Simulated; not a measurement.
C4H14N2Ti: results and run times by method

C4H14N2Ti has 21 atoms, and is taken here with a charge of −1 and with spin multiplicity 2. A run at the HSE06-D4/def2-SVP level (185 basis functions) needed 8.5 s, on 4 threads of an Intel Xeon at 2.8 GHz, building on an earlier run.

Neighbour distances include: Ti–N 1.85 to 1.86 Å, Ti–C 2.74 to 2.91 Å, C–N 1.44 Å, Ti–H 1.72 to 1.73 Å. Single points, computed with an electronic-structure code. Settings: def2-SVP (185 functions); unrestricted; no search from other starts. Hardware for each run: 4 threads of an Intel Xeon at 2.8 GHz.

Method    Energy (hartree)  Wall time  Notes
PBE-D4    −1118.93015       7.0 s      started from an earlier run
HSE06-D4  −1118.96187       8.5 s      started from an earlier run
PBE0-D4   −1118.98783       13 s

No ratio to PBE-D4 is drawn for HSE06-D4 or PBE0-D4, because of different settings or a start from an earlier run. The highest filled level lies above zero in at least one run, where the extra charge is then held only by the finite basis.

The HSE06-D4 run was launched with:
    dft run in.yaml --threads 4 --pin off --events-out ev --progress --plain --max-ram 4787MiB

Times are wall-clock times, each measured once on a shared host, where other jobs can slow it. The program was a development build of December 2026, and later builds may differ in speed. Results belong to these settings; their convergence is not shown here.
